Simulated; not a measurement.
# CLiNSe at 2 levels of theory: results, times and hardware

CLiNSe has 4 atoms, and is taken here as neutral and with spin multiplicity 1. A run at the r²SCAN-D4/def2-SVP level (69 basis functions) needed 3.9 s, on 1 thread of an Intel Xeon at 2.5 GHz (Skylake/Cascade Lake). Every run below took under ten seconds.

Neighbour distances: C–Se 1.79 Å, Li–Se 2.36 Å, C–N 1.16 Å, Li–C 2.19 Å. Single points, run with an electronic-structure code. Each one ran with 1 thread of an Intel Xeon at 2.5 GHz (Skylake/Cascade Lake).
- r²SCAN-D4 (def2-SVP, 69 functions; no search from other starts): 3.9 s; energy −2501.53674 hartree
- HF (STO-3G, 33 functions): 0.80 s; energy −2472.07672 hartree

No cost ratio is given, since the runs differ in settings.

The r²SCAN-D4/def2-SVP run was launched with `dft run input.yaml --threads 1 --pin off --max-ram 2610MiB --events-out events.jsonl --progress --plain --runs-dir runs`.

Times are wall-clock times, each measured once on a shared host, where other jobs can slow it. The times of the program are those of a development build of December 2026. Unless noted, its times include a search for a lower state from other starts. The results hold for the settings shown, and need not be converged.
